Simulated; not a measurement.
# How long does PBE0 take for Pb3Se2F2?

Pb3Se2F2 has 7 atoms, and is taken here with a charge of +1 and with spin multiplicity 2. A run at the PBE0-D4/def2-TZVP level (308 basis functions) finished in 5.3 min, on 4 threads of an Intel Xeon Platinum 8259CL (Cascade Lake). Every run below took under ten minutes.

Neighbour distances: Pb–Pb 3.47 Å, Pb–Se 2.84 to 2.92 Å, Pb–F 2.24 to 2.42 Å. Single points, computed with an electronic-structure code. Settings: def2-TZVP (308 functions); unrestricted; no search from other starts; core potential. Each one ran with 4 threads of an Intel Xeon Platinum 8259CL (Cascade Lake).
- BLYP-D4 (started from an earlier run): 47 s; energy −5581.60137 hartree
- PBE-D4 (started from an earlier run): 41 s; energy −5580.78244 hartree
- PBE0-D4: 5.3 min; energy −5580.80996 hartree

No ratio to PBE-D4 is drawn for PBE0-D4, since the runs differ in settings.

The PBE0-D4 run was launched with `dft run in.yaml --threads 4 --pin off --events-out ev --progress --plain --max-ram 8704MiB`.

Each time is the wall time of a single run on a shared host, where other jobs can slow it. The times of the program are those of a development build of December 2026. Results belong to these settings; their convergence is not shown here.
